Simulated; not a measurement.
# Timings for MgB6: PBE, CCSD(T) and more

MgB6 has 7 atoms, and is taken here as neutral and with spin multiplicity 1. A run at the CCSD(T)/def2-TZVPP level (218 basis functions) took 84 s, on 4 threads of an Intel Xeon at 2.7 GHz, building on an earlier run.

Neighbour distances: Mg–B 2.26 to 2.80 Å, B–B 1.58 to 1.80 Å. Single points, run with an electronic-structure code. Settings: no search from other starts; started from an earlier run. Each one ran with 4 threads of an Intel Xeon at 2.7 GHz.

| Method | Basis | Energy (hartree) | Correlation energy (hartree) | HOMO–LUMO gap (eV) | Dipole (D) | Wall time | Notes |
| --- | --- | --- | --- | --- | --- | --- | --- |
| PBE-D4 | def2-TZVP (218 functions) | −348.59836 | – | 0.32 | 1.72 | 2.8 s | also forces |
| r²SCAN-D4 | def2-TZVP (218 functions) | −348.81979 | – | 0.49 | – | 3.2 s |  |
| HF | def2-TZVP (218 functions) | −347.40108 | – | 6.48 | – | 2.1 s |  |
| CAM-B3LYP-D4 | def2-TZVP (218 functions) | −348.79403 | – | 3.91 | – | 5.0 s |  |
| PBE0-D4 | def2-TZVP (218 functions) | −348.62809 | – | 1.83 | – | 4.2 s |  |
| CCSD(T) | def2-TZVPP (218 functions) | −348.25884 | −0.85775 | – | – | 84 s | 7 frozen orbitals |

No ratio to PBE-D4/def2-TZVP is drawn for the higher levels, since the runs differ in settings.

The CCSD(T)/def2-TZVPP run was launched with `dft run in.yaml --threads 4 --pin off --events-out ev --progress --plain --max-ram 8704MiB`.

Each time is the wall time of a single run on a host shared with other jobs, which makes it rough. The program was a development build of December 2026, and later builds may differ in speed. Results belong to these settings; their convergence is not shown here.
